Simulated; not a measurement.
# C4H8ClFO at 3 levels of theory: results, times and hardware

C4H8ClFO (SMILES CC(F)(CO)CCl) has 15 atoms, and is taken here as neutral and with spin multiplicity 1. A run at the CCSD(T)/def2-SVP level (142 basis functions) took 38 s, on 4 threads of an Arm Neoverse V1. Every run below took under a minute.

Neighbour distances include: C–Cl 1.80 Å, C–F 1.41 Å, C–O 1.40 Å, C–C 1.52 to 1.54 Å. Single points, computed with an electronic-structure code. Each one ran with 4 threads of an Arm Neoverse V1.

| Method | Basis | Energy (hartree) | Correlation energy (hartree) | Wall time | Notes |
| --- | --- | --- | --- | --- | --- |
| MP2 | def2-TZVPP (340 functions) | −791.44467 | −1.36831 | 11 s | 11 frozen orbitals |
| CCSD(T) | def2-SVP (142 functions) | −790.69352 | −1.16555 | 38 s | 11 frozen orbitals |

No cost ratio is given, since the runs differ in settings.

Another geometry was used too. Neighbour distances include: C–Cl 1.78 Å, C–F 1.40 Å, C–O 1.40 Å, C–C 1.53 to 1.54 Å. Single point, computed with an electronic-structure code. Settings: def2-SVP (142 functions); no search from other starts. r²SCAN-D4 took 2.4 s on 4 threads of an Arm Neoverse V1. Result: energy −791.90689 hartree.

The CCSD(T)/def2-SVP run was launched with `dft run input.yaml --threads 4 --pin off --max-ram 7830MiB --events-out events.jsonl --progress --plain --runs-dir runs`.

Times are wall-clock times, each measured once on a host shared with other jobs, which makes it rough. The program was a development build of December 2026, and later builds may differ in speed. Unless noted, its times include a search for a lower state from other starts. Results belong to these settings; their convergence is not shown here.
